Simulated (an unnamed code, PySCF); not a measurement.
# CH2GaN: results and run times by method

CH2GaN has 5 atoms, and is taken here as neutral and with spin multiplicity 1. A run at the CCSD(T)/def2-TZVPP level (138 basis functions) took 10 s in the unnamed code, on 4 threads of an Arm Neoverse V1, building on an earlier run.

Neighbour distances: Ga–C 1.96 Å, C–N 1.17 Å, Ga–H 1.56 Å. Single points, run with the unnamed code. Settings: no search from other starts. Each run used 4 threads of an Arm Neoverse V1.

| Method | Basis | Energy (hartree) | Correlation energy (hartree) | HOMO–LUMO gap (eV) | Wall time | Notes |
| --- | --- | --- | --- | --- | --- | --- |
| PBE-D4 | def2-TZVP (122 functions) | −2018.51259 | – | 4.44 | 0.70 s | started from an earlier run |
| revPBE-D4 | def2-TZVP (122 functions) | −2018.76327 | – | 4.51 | 0.70 s | started from an earlier run |
| r²SCAN-D4 | def2-TZVP (122 functions) | −2018.85230 | – | 4.99 | 1.5 s | started from an earlier run |
| HF | 6-31G (49 functions) | −2016.33970 | – | 12.33 | 0.25 s |  |
| B3LYP-D4 | def2-TZVP (122 functions) | −2018.97817 | – | 6.04 | 0.85 s | started from an earlier run |
| r²SCANh-D4 | def2-TZVP (122 functions) | −2018.83477 | – | 5.76 | 1.7 s | started from an earlier run |
| ωB97M-V | def2-TZVP (122 functions) | −2018.78486 | – | 10.55 | 3.0 s | started from an earlier run |
| B2PLYP | def2-TZVP (122 functions) | −2018.48359 | – | – | 1.4 s | 11 frozen orbitals; started from an earlier run |
| MP2 | def2-TZVP (122 functions) | −2017.30835 | −0.55761 | – | 0.65 s | 11 frozen orbitals; started from an earlier run |
| RPA@PBE | def2-TZVP (122 functions) | −2017.57302 | −0.87082 | – | 1.2 s | 11 frozen orbitals; started from an earlier run |
| CCSD(T) | def2-TZVPP (138 functions) | −2017.34786 | −0.59688 | – | 10 s | 11 frozen orbitals; started from an earlier run |

No ratio to PBE-D4/def2-TZVP is drawn for the higher levels, because of different settings or a start from an earlier run.

Another geometry was used too. Neighbour distances: Ga–C 1.95 Å, C–N 1.15 Å, Ga–H 1.55 Å. Single points, computed with PySCF 2.14.0. Settings: def2-TZVPP (138 functions). Each run used 1 thread of an Arm Neoverse V1.

| Method | Energy (hartree) | Correlation energy (hartree) | HOMO–LUMO gap (eV) | Dipole (D) | Notes |
| --- | --- | --- | --- | --- | --- |
| PBE-D4 | −2018.51270 | – | 4.48 | 3.62 |  |
| r²SCAN-D4 | −2018.85316 | – | 5.03 | 3.70 |  |
| B3LYP-D4 | −2018.97912 | – | 6.08 | 3.76 |  |
| B2PLYP | −2018.48597 | – | – | – | 11 frozen orbitals |
| CCSD(T) | −2017.34759 | −0.59486 | – | – | 11 frozen orbitals |

No ratio to PBE-D4 is drawn for the higher levels, since the runs differ in settings.

Neighbour distances at the start: Ga–C 1.96 Å, C–N 1.18 Å, Ga–H 1.57 Å. Geometry optimisations, run with the unnamed code. Settings: def2-TZVP (122 functions).

| Method | Energy (hartree) | Dipole (D) | Wall time | Hardware |
| --- | --- | --- | --- | --- |
| r²SCAN-D4 | −2018.85264 | 3.69 | 24 s | 1 thread, Arm Neoverse V2 |
| PBE0-D4 | −2018.55179 | 3.76 | 4.5 s | 4 threads, Arm Neoverse V2 |

No cost ratio is given, since the runs differ in hardware and settings.

The CCSD(T)/def2-TZVPP (unnamed code) run was launched with `dft run in.yaml --threads 4 --pin off --events-out ev --progress --plain --max-ram 3916MiB`.

Each time is the wall time of a single run on a shared host, where other jobs can slow it. The times of the unnamed code are those of a development build of December 2026. Unless noted, its times include a search for a lower state from other starts. The results hold for the settings shown, and need not be converged.
